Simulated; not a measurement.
# The cost of calculations on C3H8O2

C3H8O2 (SMILES CCC(O)O) has 13 atoms, and is taken here as neutral and with spin multiplicity 1. A run at the CCSD(T)/def2-TZVPP level (267 basis functions) took 4.0 min, on 4 threads of an Arm Neoverse V1. Every run below took under five minutes.

Neighbour distances: C–O 1.40 Å, C–C 1.51 to 1.52 Å, O–H 0.96 Å, C–H 1.09 to 1.10 Å. Single points, computed with an electronic-structure code. Hardware for each run: 4 threads of an Arm Neoverse V1.

| Method | Basis | Energy (hartree) | Correlation energy (hartree) | HOMO–LUMO gap (eV) | Dipole (D) | Wall time | Notes |
| --- | --- | --- | --- | --- | --- | --- | --- |
| PBE-D4 | def2-TZVPP (267 functions) | −269.38143 | – | 6.65 | 0.20 | 2.7 s | also forces |
| r²SCAN-D4 | def2-TZVPP (267 functions) | −269.55305 | – | 7.77 | 0.21 | 5.0 s | also forces |
| PBE0-D4 | def2-TZVPP (267 functions) | −269.40098 | – | 9.20 | – | 2.9 s |  |
| ωB97M-V | def2-TZVPP (267 functions) | −269.58683 | – | 13.07 | 0.20 | 12 s | also forces |
| ωB97X-V | def2-TZVPP (267 functions) | −269.61697 | – | 13.59 | – | 8.0 s |  |
| B2PLYP | def2-TZVPP (267 functions) | −269.48822 | – | – | – | 5.5 s | 5 frozen orbitals |
| MP2 | def2-QZVPP (525 functions) | −269.19543 | −1.07964 | – | – | 32 s | 5 frozen orbitals |
| CCSD(T) | def2-TZVPP (267 functions) | −269.18546 | −1.08229 | – | – | 4.0 min | 5 frozen orbitals |

With matching settings and hardware, r²SCAN-D4/def2-TZVPP took about 1.9 times as long as PBE-D4/def2-TZVPP, and ωB97M-V/def2-TZVPP about 4.3 times. No ratio to PBE-D4/def2-TZVPP is drawn for the other higher levels, since the runs differ in settings.

The CCSD(T)/def2-TZVPP run was launched with `dft run in.yaml --threads 4 --pin off --events-out ev --progress --plain --max-ram 10444MiB`.

Times are wall-clock times, each measured once on a shared host, where other jobs can slow it. The program was a development build of December 2026, and later builds may differ in speed. Unless noted, its times include a search for a lower state from other starts. Results belong to these settings; their convergence is not shown here.
